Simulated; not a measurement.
# CHGaP: results and run times by method

CHGaP has 4 atoms, and is taken here as neutral and with spin multiplicity 4, which need not be its ground state. A run at the CCSDT(Q)/cc-pVDZ level (64 basis functions) needed 2.7 min, on 1 thread of an Intel Xeon Platinum 8259CL (Cascade Lake). Every run below took under five minutes.

Neighbour distances: Ga–P 2.36 Å, Ga–C 1.99 Å, C–P 1.78 Å, C–H 1.09 Å. Single points, run with an electronic-structure code. Settings: unrestricted.

| Method | Basis | Energy (hartree) | Correlation energy (hartree) | Wall time | Hardware | Notes |
| --- | --- | --- | --- | --- | --- | --- |
| PBE | cc-pVDZ (64 functions) | −2304.24265 | – | 3.6 s | 1 thread, Intel Xeon Platinum 8259CL (Cascade Lake) |  |
| r²SCAN | cc-pVDZ (64 functions) | −2304.68029 | – | 7.5 s | 1 thread, Intel Xeon Platinum 8259CL (Cascade Lake) |  |
| HF | cc-pVDZ (64 functions) | −2302.28496 | – | 6.5 s | 1 thread, Intel Xeon Platinum 8259CL (Cascade Lake) |  |
| B3LYP | cc-pVDZ (64 functions) | −2304.80335 | – | 4.5 s | 1 thread, Intel Xeon Platinum 8259CL (Cascade Lake) |  |
| PBE0 | cc-pVDZ (64 functions) | −2304.31125 | – | 4.8 s | 1 thread, Intel Xeon Platinum 8259CL (Cascade Lake) |  |
| ωB97M-V | cc-pVDZ (64 functions) | −2304.59546 | – | 17 s | 1 thread, Intel Xeon Platinum 8259CL (Cascade Lake) |  |
| B2PLYP | cc-pVDZ (64 functions) | −2304.14543 | – | 8.0 s | 1 thread, Intel Xeon Platinum 8259CL (Cascade Lake) | 20 frozen orbitals |
| MP2 | cc-pVDZ (64 functions) | −2302.55986 | −0.27490 | 5.5 s | 1 thread, Intel Xeon Platinum 8259CL (Cascade Lake) | 15 frozen orbitals |
| RPA@PBE | cc-pVDZ (64 functions) | −2302.70883 | −0.46360 | 6.5 s | 1 thread, Intel Xeon Platinum 8259CL (Cascade Lake) | 20 frozen orbitals |
| CCSD(T) | cc-pVDZ (64 functions) | −2302.58921 | −0.30425 | 24 s | 1 thread, Intel Xeon Platinum 8259CL (Cascade Lake) | 20 frozen orbitals |
| CCSD(T) | cc-pVTZ (121 functions) | −2302.75078 | −0.36887 | 29 s | 1 × NVIDIA H100 + 2 threads, AMD EPYC 7R13 (Zen 3) | 20 frozen orbitals; also forces |
| CCSDT(Q) | cc-pVDZ (64 functions) | −2302.59245 | −0.30748 | 2.7 min | 1 thread, Intel Xeon Platinum 8259CL (Cascade Lake) | 20 frozen orbitals |

No ratio to PBE/cc-pVDZ is drawn for the higher levels, because of different hardware or settings or searches for a lower state. CCSDT(Q)/cc-pVDZ lies 3.24 millihartree below CCSD(T)/cc-pVDZ.

The CCSDT(Q)/cc-pVDZ run was launched with `dft run in.yaml --threads 1 --pin off --events-out ev --progress --plain --max-ram 2393MiB`.

Each time is the wall time of a single run on a shared host, where other jobs can slow it. Other jobs may have used the GPU too. The times of the program are those of a development build of December 2026. Unless noted, its times include a search for a lower state from other starts. Results belong to these settings; their convergence is not shown here.
